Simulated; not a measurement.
# The cost of calculations on NbWS5

The system is a crystal of composition NbWS5. A run at the r²SCAN level (14 atoms, 6×10×2 k mesh) needed 2.4 min, on 1 thread of an Intel Xeon 6975P-C (Granite Rapids). Every run below took under ten minutes.

Cell: 14 atoms, space group Pm, edges of 5.998, 3.208 and 17.178 Å, angles of 90°, 99.9° and 90°, 23.26 Å³ per atom. Single points with forces and stress, computed with an electronic-structure code. Settings: a 6×10×2 k mesh; no spin polarisation. Each one ran with 1 thread of an Intel Xeon 6975P-C (Granite Rapids).

| Method | Basis | Gap (eV) | Pressure (GPa) | Largest force (eV/Å) | Wall time | Notes |
| --- | --- | --- | --- | --- | --- | --- |
| PBE | PAW, 420 eV | none | 0.0 | 0.005 | 5.9 min | also bands on a path, DOS, populations and fields on a grid |
| r²SCAN | PAW, 500 eV | none | −1.0 | 0.227 | 2.4 min |  |

No cost ratio is given, since the runs differ in settings.

The r²SCAN run was launched with `dft run input.yaml --threads 1 --pin off --max-ram 2560MiB --backend cpu --events-out ev --progress --plain --runs-dir out`.

Times are wall-clock times, each measured once on a shared host, where other jobs can slow it. The times of the program are those of a development build of December 2026. The results hold for the settings shown, and need not be converged.
